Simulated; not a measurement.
What PBE and CCSD(T) cost for Si3N2H11F2

Si3N2H11F2 has 18 atoms, and is taken here as neutral and with spin multiplicity 2. A run at the CCSD(T)/def2-SVP level (165 basis functions) took 7.0 s, on one NVIDIA H100 GPU and 4 threads of an AMD EPYC 7R13 (Zen 3). Every run below took under a minute.

Neighbour distances: Si–N 1.71 to 1.85 Å, Si–H 1.47 to 1.50 Å, F–H 1.04 Å, N–H 1.01 to 1.19 Å. No bond of normal length joins Si3N2H10, HF and F, which come within 1.24 Å. The geometry comes from a search for a transition state. Single points, run with an electronic-structure code. Settings: unrestricted.

Method     Basis                       Energy (hartree)  Correlation energy (hartree)  Wall time  Hardware                                            Notes
BLYP-D4    def2-TZVPP (404 functions)  −1184.48054       –                             3.7 s      1 × NVIDIA H100 + 4 threads, AMD EPYC 7R13 (Zen 3)
PBE-D4     def2-TZVPP (404 functions)  −1183.74923       –                             4.7 s      1 × NVIDIA H100 + 4 threads, AMD EPYC 7R13 (Zen 3)
B97M-V     def2-TZVPP (404 functions)  −1184.19665       –                             6.5 s      1 × NVIDIA H100 + 4 threads, AMD EPYC 7R13 (Zen 3)
r²SCAN-D4  def2-TZVPP (404 functions)  −1184.30444       –                             4.3 s      1 × NVIDIA H100 + 4 threads, AMD EPYC 7R13 (Zen 3)
HF         STO-3G (58 functions)       −1166.70237       –                             0.66 s     4 threads, AMD EPYC 7R13 (Zen 3)
B3LYP-D4   def2-TZVPP (404 functions)  −1184.62366       –                             8.0 s      1 × NVIDIA H100 + 4 threads, AMD EPYC 7R13 (Zen 3)
PBE0-D4    def2-TZVPP (404 functions)  −1183.84234       –                             11 s       1 × NVIDIA H100 + 4 threads, AMD EPYC 7R13 (Zen 3)
ωB97M-V    def2-TZVPP (404 functions)  −1184.34109       –                             11 s       1 × NVIDIA H100 + 4 threads, AMD EPYC 7R13 (Zen 3)
B2PLYP     def2-TZVPP (404 functions)  −1183.95868       –                             9.5 s      1 × NVIDIA H100 + 4 threads, AMD EPYC 7R13 (Zen 3)  19 frozen orbitals
MP2        def2-TZVPP (404 functions)  −1182.55682       −1.35044                      8.0 s      1 × NVIDIA H100 + 4 threads, AMD EPYC 7R13 (Zen 3)  19 frozen orbitals
RPA@PBE    def2-TZVPP (404 functions)  −1183.33402       −2.23766                      10 s       1 × NVIDIA H100 + 4 threads, AMD EPYC 7R13 (Zen 3)  19 frozen orbitals
CCSD(T)    def2-SVP (165 functions)    −1181.64905       −1.14682                      7.0 s      1 × NVIDIA H100 + 4 threads, AMD EPYC 7R13 (Zen 3)  19 frozen orbitals

No ratio to PBE-D4/def2-TZVPP is drawn for the higher levels, because of different settings or searches for a lower state.

The CCSD(T)/def2-SVP run was launched with:
    dft run in.yaml --threads 4 --pin off --events-out ev --progress --plain --max-ram 66560MiB --backend cuda --devices 0, --max-vram 37GiB

Times are wall-clock times, each measured once on a host shared with other jobs, which makes it rough. Other jobs may have used the GPU too. The program was a development build of December 2026, and later builds may differ in speed. Unless noted, its times include a search for a lower state from other starts. The results hold for the settings shown, and need not be converged.
